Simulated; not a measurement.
# The cost of calculations on CH3BNS

CH3BNS has 7 atoms, and is taken here with a charge of −1 and with spin multiplicity 1. A run at the CCSD(T)/def2-TZVPPD level (213 basis functions) took 89 s, on 2 threads of an Arm Neoverse V2.

Neighbour distances include: N–S 1.77 Å, B–N 1.35 Å, B–C 1.41 Å, N–H 1.01 Å. Single points, run with an electronic-structure code. Settings: def2-TZVPPD (213 functions). Each run used 2 threads of an Arm Neoverse V2.
- PBE-D4: 2.9 s; energy −517.45990 hartree
- r²SCAN-D4: 5.5 s; energy −517.68091 hartree
- B3LYP-D4: 4.2 s; energy −517.82059 hartree
- PBE0-D4: 3.8 s; energy −517.49696 hartree, HOMO–LUMO gap 3.61 eV
- ωB97M-V: 12 s; energy −517.71353 hartree
- CCSD(T) (8 frozen orbitals): 89 s; energy −517.04508 hartree, correlation energy −0.71354 hartree

On like hardware and at like settings, r²SCAN-D4 took about 1.9 times as long as PBE-D4, ωB97M-V about 4.2 times and CCSD(T) about 31 times.

The CCSD(T) run was launched with `dft run in.yaml --threads 2 --pin off --events-out ev --progress --plain --max-ram 4352MiB`.

Each time is the wall time of a single run on a shared host, where other jobs can slow it. The times of the program are those of a development build of December 2026. Unless noted, its times include a search for a lower state from other starts. The results hold for the settings shown, and need not be converged.
